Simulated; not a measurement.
# C4H2 at 4 levels of theory: results, times and hardware

C4H2 (SMILES [CH]=C=C=[CH-]) has 6 atoms, and is taken here with a charge of −1 and with spin multiplicity 2. A run at the CCSD(T)/def2-SVPD level (96 basis functions) needed 17 s, on 2 threads of an Arm Neoverse V2. Every run below took under a minute.

Neighbour distances: C–C 1.28 to 1.33 Å, C–H 1.10 Å. Single points, computed with an electronic-structure code. Settings: unrestricted. Each run used 2 threads of an Arm Neoverse V2.
- PBE0 (def2-TZVPD, 166 functions; also forces): 7.5 s; energy −153.33431 hartree
- MP2 (def2-TZVPPD, 182 functions; 4 frozen orbitals): 17 s; energy −153.10073 hartree, correlation energy −0.59046 hartree
- CCSD(T) (def2-SVPD, 96 functions; 4 frozen orbitals): 17 s; energy −152.92026 hartree, correlation energy −0.58053 hartree

No ratio to PBE0/def2-TZVPD is drawn for MP2/def2-TZVPPD or CCSD(T)/def2-SVPD, since the runs differ in settings. The highest filled level lies above zero in at least one run, where the extra charge is then held only by the finite basis. ⟨S²⟩ of the unrestricted determinant reaches 1.19, against 0.75 for a pure spin state. The T1 diagnostic reaches 0.060, so coupled cluster is less dependable here than usual.

Another geometry was used too. Neighbour distances: C–C 1.27 to 1.33 Å, C–H 1.09 Å. Single point, computed with an electronic-structure code. Settings: def2-SVPD (96 functions); unrestricted; no search from other starts. r²SCAN-D4 took 2.1 s on 2 threads of an Arm Neoverse V2. Result: energy −153.26408 hartree.

The CCSD(T)/def2-SVPD run was launched with `dft run input.yaml --threads 2 --pin off --max-ram 4350MiB --events-out events.jsonl --progress --plain --runs-dir runs`.

Times are wall-clock times, each measured once on a host shared with other jobs, which makes it rough. The program was a development build of December 2026, and later builds may differ in speed. Unless noted, its times include a search for a lower state from other starts. Results belong to these settings; their convergence is not shown here.
